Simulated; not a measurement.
# C3H14BNSi: results and run times by method

C3H14BNSi (SMILES CC[NH2+][BH2-]C[SiH3]) has 20 atoms, and is taken here as neutral and with spin multiplicity 1. A run at the CCSD(T)/def2-SVP level (158 basis functions) took 39 s, on 4 threads of an Arm Neoverse V1. Every run below took under a minute.

Neighbour distances include: Si–C 1.87 Å, C–N 1.48 Å, C–C 1.52 Å, B–N 1.64 Å. Single points, run with an electronic-structure code. Hardware for each run: 4 threads of an Arm Neoverse V1.

| Method | Basis | Energy (hartree) | Correlation energy (hartree) | Wall time | Notes |
| --- | --- | --- | --- | --- | --- |
| MP2 | def2-TZVPP (393 functions) | −490.92768 | −1.01427 | 11 s | 10 frozen orbitals |
| CCSD(T) | def2-SVP (158 functions) | −490.53722 | −0.94467 | 39 s | 10 frozen orbitals |

No cost ratio is given, since the runs differ in settings.

Another geometry was used too. Neighbour distances include: Si–C 1.89 Å, C–N 1.46 Å, C–C 1.52 Å, B–N 1.65 Å. Single point, computed with an electronic-structure code. Settings: def2-SVP (158 functions); no search from other starts. r²SCAN-D4 took 2.5 s on 4 threads of an Arm Neoverse V1. Result: energy −491.45298 hartree.

The CCSD(T)/def2-SVP run was launched with `dft run input.yaml --threads 4 --pin off --max-ram 7830MiB --events-out events.jsonl --progress --plain --runs-dir runs`.

Times are wall-clock times, each measured once on a shared host, where other jobs can slow it. The program was a development build of December 2026, and later builds may differ in speed. Unless noted, its times include a search for a lower state from other starts. The results hold for the settings shown, and need not be converged.
